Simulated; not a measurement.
# How long does PBE0 take for C2H6S4W?

C2H6S4W has 13 atoms, and is taken here as neutral and with spin multiplicity 3, which need not be its ground state. A run at the PBE0-D4/def2-TZVP level (286 basis functions) took 12 s, on one NVIDIA H100 GPU and 2 threads of an AMD EPYC 7R13 (Zen 3).

Neighbour distances: W–S 2.15 to 2.32 Å, C–S 1.84 Å, C–H 1.11 Å. Single points, computed with an electronic-structure code. Settings: def2-TZVP (286 functions); unrestricted; no search from other starts; core potential. Hardware for each run: one NVIDIA H100 GPU and 2 threads of an AMD EPYC 7R13 (Zen 3).

| Method | Energy (hartree) | Wall time | Notes |
| --- | --- | --- | --- |
| PBE-D4 | −1739.15809 | 11 s | started from an earlier run |
| r²SCAN-D4 | −1739.76809 | 13 s | started from an earlier run |
| PBE0-D4 | −1739.22097 | 12 s |  |

No ratio to PBE-D4 is drawn for r²SCAN-D4 or PBE0-D4, because of different settings or a start from an earlier run.

The PBE0-D4 run was launched with `dft run in.yaml --threads 2 --pin off --events-out ev --progress --plain --max-ram 32768MiB --backend cuda --devices 0, --max-vram 18GiB`.

Times are wall-clock times, each measured once on a host shared with other jobs, which makes it rough. Other jobs may have used the GPU too. The program was a development build of December 2026, and later builds may differ in speed. Results belong to these settings; their convergence is not shown here.
